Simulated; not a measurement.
# C3H4Na: results and run times by method

C3H4Na (SMILES [NaH-][C]1=CC1) has 8 atoms, and is taken here with a charge of −1 and with spin multiplicity 1. A run at the r²SCAN-D4/def2-SVPD level (110 basis functions) needed 1.9 s, on 2 threads of an Arm Neoverse V1. Every run below took under ten seconds.

Neighbour distances: Na–C 2.29 Å, C–C 1.32 to 1.56 Å, Na–H 1.66 Å, C–H 1.08 to 1.10 Å. Single points, run with an electronic-structure code. Each run used 2 threads of an Arm Neoverse V1.

| Method | Basis | Energy (hartree) | Wall time | Notes |
| --- | --- | --- | --- | --- |
| r²SCAN-D4 | def2-SVPD (110 functions) | −278.64993 | 1.9 s | no search from other starts |
| HF | STO-3G (28 functions) | −274.02598 | 0.10 s |  |

No ratio is drawn from the two times, since the runs differ in settings.

The r²SCAN-D4/def2-SVPD run was launched with `dft run input.yaml --threads 2 --pin off --max-ram 4350MiB --events-out events.jsonl --progress --plain --runs-dir runs`.

Times are wall-clock times, each measured once on a host shared with other jobs, which makes it rough. The program was a development build of December 2026, and later builds may differ in speed. Unless noted, its times include a search for a lower state from other starts. Results belong to these settings; their convergence is not shown here.
